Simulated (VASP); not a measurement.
# Timings for TmAl2: LDA, r²SCAN and more

The system is a crystal of composition TmAl2. A run at the r²SCAN level (6 atoms, 8×8×8 k mesh) finished in 85 min in VASP, with 1 MPI rank on an Intel Xeon Platinum 8259CL (Cascade Lake).

Cell: 6 atoms, space group Fd-3m, edges of 5.481 Å, angles of 60°, 19.41 Å³ per atom. Single points with populations and field gradients, run with VASP 6.6.1. Settings: plane waves to 520 eV with PAW (Al, Tm); spin-polarised.

| Method | k mesh | Gap (eV) | Pressure (GPa) | Net moment (μB) | Wall time | Hardware | Notes |
| --- | --- | --- | --- | --- | --- | --- | --- |
| LDA+U | 8×8×8 | none | −0.5 | 2.78 | 38 min | 1 MPI rank, Intel Xeon Platinum 8375C (Ice Lake) | U = 6 eV on Tm |
| PBEsol+U | 12×12×12 | none | 3.3 | 2.16 | 39 min | 4 MPI ranks, Intel Xeon Platinum 8375C (Ice Lake) | U = 6 eV on Tm |
| r²SCAN | 8×8×8 | none | 1.5 | 3.14 | 85 min | 1 MPI rank, Intel Xeon Platinum 8259CL (Cascade Lake) |  |

No ratio to LDA+U is drawn for r²SCAN, since the runs differ in hardware and settings.

The r²SCAN run was launched with `mpirun -np 1 vasp_std > vasp.out`.

Times are wall-clock times, each measured once on a shared host, where other jobs can slow it. Some runs may not have reached the lowest state. Results belong to these settings; their convergence is not shown here.
